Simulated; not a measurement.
# Timings for SiH3TeF: LDA, CCSD(T) and more

SiH3TeF (SMILES F[SiH2][TeH]) has 6 atoms, and is taken here as neutral and with spin multiplicity 1. A run at the CCSD(T)/def2-TZVPP level (165 basis functions) needed 41 s, on 2 threads of an Arm Neoverse V2.

Neighbour distances: Si–Te 2.47 Å, Si–F 1.60 Å, Te–H 1.66 Å, Si–H 1.48 Å. Single points, computed with an electronic-structure code. Settings: core potential. Hardware for each run: 2 threads of an Arm Neoverse V2.

| Method | Basis | Energy (hartree) | Correlation energy (hartree) | HOMO–LUMO gap (eV) | Dipole (D) | Wall time | Notes |
| --- | --- | --- | --- | --- | --- | --- | --- |
| LDA | def2-TZVPP (165 functions) | −657.08663 | – | 4.25 | – | 0.85 s |  |
| revPBE-D4 | def2-TZVPP (165 functions) | −659.25283 | – | 4.25 | – | 1.4 s |  |
| B97M-V | def2-TZVPP (165 functions) | −659.17237 | – | 4.60 | – | 7.0 s |  |
| r²SCAN-D4 | def2-TZVPP (165 functions) | −659.33223 | – | 4.72 | 1.04 | 3.7 s | also forces |
| BHLYP-D4 | def2-TZVPP (165 functions) | −659.20857 | – | 7.78 | – | 2.5 s |  |
| HSE06-D4 | def2-TZVPP (165 functions) | −659.07621 | – | 5.32 | – | 2.0 s |  |
| PBE0-D4 | def2-TZVPP (165 functions) | −659.08903 | – | 6.08 | – | 1.9 s |  |
| B2PLYP | def2-TZVPP (165 functions) | −658.94356 | – | – | – | 3.8 s | 10 frozen orbitals |
| MP2 | def2-QZVPP (299 functions) | −658.30922 | −1.03538 | – | – | 9.0 s | 10 frozen orbitals |
| RPA@PBE | def2-TZVPP (165 functions) | −658.42696 | −1.21424 | – | – | 3.6 s | 10 frozen orbitals |
| CCSD(T) | def2-TZVPP (165 functions) | −658.11801 | −0.86033 | – | – | 41 s | 10 frozen orbitals |

With matching settings and hardware, B2PLYP/def2-TZVPP took about 2.7 times as long as revPBE-D4/def2-TZVPP, RPA@PBE/def2-TZVPP about 2.5 times and CCSD(T)/def2-TZVPP about 29 times. No ratio to revPBE-D4/def2-TZVPP is drawn for r²SCAN-D4/def2-TZVPP or MP2/def2-QZVPP, since the runs differ in settings.

The CCSD(T)/def2-TZVPP run was launched with `dft run in.yaml --threads 2 --pin off --events-out ev --progress --plain --max-ram 4352MiB`.

Each time is the wall time of a single run on a host shared with other jobs, which makes it rough. The times of the program are those of a development build of December 2026. Unless noted, its times include a search for a lower state from other starts. The results hold for the settings shown, and need not be converged.
